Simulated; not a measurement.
CH5SSn: results and run times by method

CH5SSn (SMILES [CH3][SnH-][SH]) has 8 atoms, and is taken here with a charge of −1 and with spin multiplicity 3, which need not be its ground state. A run at the PBE0/def2-TZVPD level (184 basis functions) took 17 s, on 2 threads of an Arm Neoverse V1. Every run below took under a minute.

Neighbour distances include: Sn–S 2.65 Å, Sn–C 2.28 Å, Sn–H 1.81 Å, S–H 1.35 Å. Single point, computed with an electronic-structure code. Settings: def2-TZVPD (184 functions); unrestricted; core potential. PBE0 took 17 s on 2 threads of an Arm Neoverse V1. Result: energy −653.41133 hartree.

Another geometry was used too. Neighbour distances include: Sn–S 2.57 Å, Sn–C 2.29 Å, Sn–H 1.86 Å, S–H 1.31 Å. Single point, run with an electronic-structure code. Settings: def2-SVPD (119 functions); unrestricted; no search from other starts; core potential. r²SCAN-D4 took 5.4 s on 2 threads of an Arm Neoverse V1. Result: energy −653.43237 hartree.

The PBE0/def2-TZVPD run was launched with:
    dft run input.yaml --threads 2 --pin off --max-ram 4350MiB --events-out events.jsonl --progress --plain --runs-dir runs

Each time is the wall time of a single run on a host shared with other jobs, which makes it rough. The program was a development build of December 2026, and later builds may differ in speed. Unless noted, its times include a search for a lower state from other starts. Results belong to these settings; their convergence is not shown here.
